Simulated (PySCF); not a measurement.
# C6H15NSi at 2 levels of theory: results, times and hardware

C6H15NSi (SMILES CCCN1CCC[SiH2]1) has 23 atoms, and is taken here as neutral and with spin multiplicity 1. An NMR calculation at the PBE0/pcSseg-1 level (218 basis functions) took 66 s in PySCF, on 1 thread of an Intel Xeon at 2.7 GHz.

Neighbour distances include: Si–N 1.74 Å, Si–C 1.89 Å, C–N 1.44 to 1.45 Å, C–C 1.52 to 1.54 Å. NMR calculations, run with PySCF 2.14.0 (with in-house routines). Settings: pcSseg-1 (218 functions); density fitting. Each one ran with 1 thread of an Intel Xeon at 2.7 GHz.
- B97-2: 72 s; mean C shielding 154.4 ppm, mean H shielding 29.28 ppm, HOMO–LUMO gap 6.73 eV
- PBE0 (continuum solvent, cyclohexane): 66 s; mean C shielding 155.4 ppm, mean H shielding 29.14 ppm, HOMO–LUMO gap 6.93 eV

No ratio is drawn from the two times, since the runs differ in settings.

Times are wall-clock times, each measured once on a host shared with other jobs, which makes it rough. Results belong to these settings; their convergence is not shown here.
